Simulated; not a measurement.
# C5H6BClO: results and run times by method

C5H6BClO (SMILES COC1=CC(Cl)=CB1) has 14 atoms, and is taken here as neutral and with spin multiplicity 1. A run at the r²SCAN-D4/def2-SVP level (146 basis functions) needed 3.9 s, on 2 threads of an Arm Neoverse V2. Every run below took under ten seconds.

Neighbour distances include: C–Cl 1.70 Å, C–O 1.34 to 1.41 Å, C–C 1.35 to 1.47 Å, B–C 1.53 to 1.62 Å. Single points, computed with an electronic-structure code. Hardware for each run: 2 threads of an Arm Neoverse V2.
- r²SCAN-D4 (def2-SVP, 146 functions; no search from other starts): 3.9 s; energy −753.78765 hartree, HOMO–LUMO gap 1.67 eV
- HF (STO-3G, 50 functions): 0.32 s; energy −743.24372 hartree

No ratio is drawn from the two times, since the runs differ in settings.

The r²SCAN-D4/def2-SVP run was launched with `dft run input.yaml --threads 2 --pin off --max-ram 5220MiB --events-out events.jsonl --progress --plain --runs-dir runs`.

Times are wall-clock times, each measured once on a host shared with other jobs, which makes it rough. The program was a development build of December 2026, and later builds may differ in speed. Unless noted, its times include a search for a lower state from other starts. Results belong to these settings; their convergence is not shown here.
